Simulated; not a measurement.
# What PBE and r²SCAN cost for Ni3Cu2

The system is a crystal of composition Ni3Cu2. A run at the r²SCAN level (5 atoms, 18×18×18 k mesh) needed 11 min, on 4 threads of an Intel Xeon at 2.7 GHz.

Cell: 5 atoms, space group R-3m, edges of 10.415 Å, angles of 13.8°, 11.24 Å³ per atom. Single points with forces, stress and populations, run with an electronic-structure code. Settings: spin-polarised.
- LDA (plane waves to 420 eV with PAW; 18×18×18 mesh; also bands on a path, DOS, Bader charges and fields on a grid): 4.9 min on 4 threads of an Intel Xeon at 2.7 GHz; no gap, pressure −16.0 GPa, largest force 0.064 eV/Å, net moment 1.08 μB
- PBE (plane waves to 420 eV with PAW; 6×6×6 mesh): 3.7 s on 4 threads of an Intel Xeon 6975P-C (Granite Rapids); no gap, pressure −0.4 GPa, largest force 0.056 eV/Å, net moment 1.06 μB
- r²SCAN (plane waves to 500 eV with PAW; 18×18×18 mesh; also bands on a path, DOS, Bader charges and fields on a grid): 11 min on 4 threads of an Intel Xeon at 2.7 GHz; no gap, pressure −6.7 GPa, largest force 0.095 eV/Å, net moment 1.84 μB

No ratio to PBE is drawn for r²SCAN, since the runs differ in hardware and settings.

The r²SCAN run was launched with `dft run input.yaml --threads 4 --pin off --max-ram 8192MiB --backend cpu --events-out ev --progress --plain --runs-dir out`.

Times are wall-clock times, each measured once on a host shared with other jobs, which makes it rough. The times of the program are those of a development build of December 2026. With spin, its times can include a search for a lower state. The 6×6×6 mesh is coarse, and a denser one would cost more. Some runs may not have reached the lowest state. The results hold for the settings shown, and need not be converged.
